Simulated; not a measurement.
# The cost of calculations on ZnBNHSe

ZnBNHSe has 5 atoms, and is taken here with a charge of +1 and with spin multiplicity 1. A run at the r²SCAN-D4/def2-SVP level (96 basis functions) needed 2.3 s, on 2 threads of an Intel Xeon at 2.7 GHz. Every run below took under ten seconds.

Neighbour distances: N–Se 1.54 Å, Zn–B 2.03 Å, Zn–H 1.65 Å. No bond of normal length joins ZnBH and NSe, which come within 2.29 Å. Single points, run with an electronic-structure code. Each run used 2 threads of an Intel Xeon at 2.7 GHz.

| Method | Basis | Energy (hartree) | Wall time | Notes |
| --- | --- | --- | --- | --- |
| r²SCAN-D4 | def2-SVP (96 functions) | −4259.90687 | 2.3 s | no search from other starts |
| HF | STO-3G (47 functions) | −4208.91632 | 9.0 s |  |

No ratio is drawn from the two times, since the runs differ in settings.

The r²SCAN-D4/def2-SVP run was launched with `dft run input.yaml --threads 2 --pin off --max-ram 4350MiB --events-out events.jsonl --progress --plain --runs-dir runs`.

Each time is the wall time of a single run on a shared host, where other jobs can slow it. The program was a development build of December 2026, and later builds may differ in speed. Unless noted, its times include a search for a lower state from other starts. The results hold for the settings shown, and need not be converged.
